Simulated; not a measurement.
The cost of calculations on C4H2Mg

C4H2Mg has 7 atoms, and is taken here as neutral and with spin multiplicity 1. A run at the r²SCAN-D4/def2-SVP level (84 basis functions) finished in 2.2 s, on 1 thread of an Intel Xeon 6975P-C (Granite Rapids). Every run below took under ten seconds.

Neighbour distances: Mg–C 2.13 to 2.34 Å, C–C 1.24 to 1.65 Å, Mg–H 1.56 Å, C–H 1.07 Å. Single points, computed with an electronic-structure code. Each run used 1 thread of an Intel Xeon 6975P-C (Granite Rapids).

Method     Basis                    Energy (hartree)  Wall time  Notes
r²SCAN-D4  def2-SVP (84 functions)  −353.16248        2.2 s      no search from other starts
HF         STO-3G (31 functions)    −347.62459        0.24 s

No cost ratio is given, since the runs differ in settings.

The r²SCAN-D4/def2-SVP run was launched with:
    dft run input.yaml --threads 1 --pin off --max-ram 2610MiB --events-out events.jsonl --progress --plain --runs-dir runs

Times are wall-clock times, each measured once on a shared host, where other jobs can slow it. The program was a development build of December 2026, and later builds may differ in speed. Unless noted, its times include a search for a lower state from other starts. The results hold for the settings shown, and need not be converged.
